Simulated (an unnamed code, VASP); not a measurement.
# The cost of calculations on Be3P4Te

The system is a crystal of composition Be3P4Te. A relaxation of cell and atoms at the r²SCAN+rVV10 level (8 atoms, 6×6×6 k mesh) needed 14 min in VASP, with 1 MPI rank on an Intel Xeon (Emerald Rapids).

Starting cell: 8 atoms, space group Pm-3m, edges of 4.959 Å, angles of 90°, 15.24 Å³ per atom. Relaxation of cell and atoms, run with VASP 6.6.1. Settings: plane waves to 660 eV with PAW (Be, P, Te); a 6×6×6 k mesh; no spin polarisation. r²SCAN+rVV10 took 14 min with 1 MPI rank on an Intel Xeon (Emerald Rapids). Result: relaxed volume 15.54 Å³/atom, no gap.

The time of r²SCAN+rVV10 includes a first relaxation with PBE, which took 77 s.

Starting cell: 8 atoms, space group P1, edges of 4.990, 5.067 and 4.916 Å, angles of 90.5°, 89.1° and 91.1°, 15.53 Å³ per atom. Relaxation of cell and atoms, run with the unnamed code. Settings: plane waves to 420 eV with PAW; a 4×4×4 k mesh; no spin polarisation; PBEsol. Result: relaxed volume 16.74 Å³/atom, no gap.

Each step of the r²SCAN+rVV10 run was launched with `mpirun -np 1 vasp_std > vasp.out`.

Times are wall-clock times, each measured once on a host shared with other jobs, which makes it rough. Results belong to these settings; their convergence is not shown here.
